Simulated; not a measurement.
C2HInLiO: results and run times by method

C2HInLiO has 6 atoms, and is taken here as neutral and with spin multiplicity 2. A run at the r²SCAN-D4/def2-SVP level (82 basis functions) finished in 5.7 s, on 1 thread of an Intel Xeon at 2.5 GHz (Skylake/Cascade Lake).

Neighbour distances include: In–O 2.30 Å, Li–In 2.90 Å, C–O 1.25 Å, C–C 1.23 Å. Single points, run with an electronic-structure code. Settings: unrestricted. Each run used 1 thread of an Intel Xeon at 2.5 GHz (Skylake/Cascade Lake).

Method     Basis                    Energy (hartree)  Wall time  Notes
r²SCAN-D4  def2-SVP (82 functions)  −349.52767        5.7 s      no search from other starts; core potential
HF         STO-3G (48 functions)    −5839.36637       4.5 s

No cost ratio is given, since the runs differ in settings.

The r²SCAN-D4/def2-SVP run was launched with:
    dft run input.yaml --threads 1 --pin off --max-ram 2610MiB --events-out events.jsonl --progress --plain --runs-dir runs

Times are wall-clock times, each measured once on a shared host, where other jobs can slow it. The program was a development build of December 2026, and later builds may differ in speed. Unless noted, its times include a search for a lower state from other starts. The results hold for the settings shown, and need not be converged.
